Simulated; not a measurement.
# GaSiH6OCl: results and run times by method

GaSiH6OCl has 10 atoms, and is taken here as neutral and with spin multiplicity 1. A geometry optimisation at the BHLYP/def2-SVP level (112 basis functions) finished in 15 s, on 2 threads of an AMD EPYC 9R45 (Zen 5). Every run below took under a minute.

Neighbour distances at the start include: Ga–Cl 2.22 Å, Si–O 1.66 Å, Ga–H 1.55 Å, Si–H 1.48 Å. No bond of normal length joins GaH2Cl and SiH4O, which come within 2.63 Å. Geometry optimisation, run with an electronic-structure code. Settings: def2-SVP (112 functions). BHLYP took 15 s on 2 threads of an AMD EPYC 9R45 (Zen 5). Result: energy −2752.85979 hartree, dipole 4.73 D.

Neighbour distances at the start include: Ga–Cl 2.23 Å, Si–O 1.69 Å, Ga–H 1.57 Å, Si–H 1.50 Å. No bond of normal length joins GaH2Cl and SiH4O, which come within 2.57 Å. Geometry optimisation, run with an electronic-structure code. Settings: def2-SVP (112 functions). PBE took 44 s on 2 threads of an Arm Neoverse V2. Result: energy −2752.18929 hartree, dipole 3.84 D.

The BHLYP run was launched with `dft run input.yaml --threads 2 --pin off --max-ram 3072MiB --backend cpu --events-out ev --progress --plain --runs-dir out`.

Each time is the wall time of a single run on a shared host, where other jobs can slow it. The times of the program are those of a development build of December 2026. Unless noted, its times include a search for a lower state from other starts. The results hold for the settings shown, and need not be converged.
